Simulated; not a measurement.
# Timings for C2NZn: PBE0, CCSD(T) and more

C2NZn has 4 atoms, and is taken here with a charge of −1 and with spin multiplicity 3, which need not be its ground state. A run at the CCSD(T)/def2-SVPD level (94 basis functions) took 41 s, on 1 thread of an Arm Neoverse V2. Every run below took under a minute.

Neighbour distances: Zn–C 2.02 Å, C–N 1.20 Å, C–C 1.36 Å. Single points, computed with an electronic-structure code. Settings: unrestricted. Hardware for each run: 1 thread of an Arm Neoverse V2.

| Method | Basis | Energy (hartree) | Correlation energy (hartree) | Wall time | Notes |
| --- | --- | --- | --- | --- | --- |
| PBE0 | def2-TZVPD (162 functions) | −1909.91992 | – | 16 s | also forces |
| MP2 | def2-TZVPPD (178 functions) | −1909.21466 | −1.24487 | 27 s | 8 frozen orbitals |
| CCSD(T) | def2-SVPD (94 functions) | −1908.35266 | −0.77311 | 41 s | 8 frozen orbitals |

No ratio to PBE0/def2-TZVPD is drawn for MP2/def2-TZVPPD or CCSD(T)/def2-SVPD, since the runs differ in settings. ⟨S²⟩ of the unrestricted determinant reaches 2.50, against 2.00 for a pure spin state. The T1 diagnostic reaches 0.049, so coupled cluster is less dependable here than usual.

The CCSD(T)/def2-SVPD run was launched with `dft run input.yaml --threads 1 --pin off --max-ram 2610MiB --events-out events.jsonl --progress --plain --runs-dir runs`.

Each time is the wall time of a single run on a host shared with other jobs, which makes it rough. The program was a development build of December 2026, and later builds may differ in speed. Unless noted, its times include a search for a lower state from other starts. The results hold for the settings shown, and need not be converged.
